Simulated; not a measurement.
# RbO3 at 2 levels of theory: results, times and hardware

The system is a crystal of composition RbO3. A run at the r²SCAN level (16 atoms, 6×6×5 k mesh) finished in 2.5 min, on 1 thread of an Intel Xeon Platinum 8488C (Sapphire Rapids). Every run below took under five minutes.

Cell: 16 atoms, space group P2_1/c, edges of 6.656, 6.176 and 9.018 Å, angles of 90°, 123.9° and 90°, 19.24 Å³ per atom. Single points with forces, stress and populations, run with an electronic-structure code.

| Method | Basis | k mesh | Gap (eV) | Pressure (GPa) | Largest force (eV/Å) | Net moment (μB) | Wall time | Hardware | Notes |
| --- | --- | --- | --- | --- | --- | --- | --- | --- | --- |
| PBE | PAW, 420 eV | 4×4×4 | 0.89 | −0.5 | 0.317 | 4.00 | 2.9 min | 1 thread, Arm Neoverse V1 | spin-polarised |
| r²SCAN | PAW, 500 eV | 6×6×5 | none | −2.9 | 0.804 | – | 2.5 min | 1 thread, Intel Xeon Platinum 8488C (Sapphire Rapids) | no spin polarisation; also field gradients |

No cost ratio is given, since the runs differ in hardware and settings.

The r²SCAN run was launched with `dft run input.yaml --threads 1 --pin off --max-ram 2560MiB --backend cpu --events-out ev --progress --plain --runs-dir out`.

Times are wall-clock times, each measured once on a host shared with other jobs, which makes it rough. The times of the program are those of a development build of December 2026. Gaps are read on the k mesh, which can miss the band edges. The results hold for the settings shown, and need not be converged.
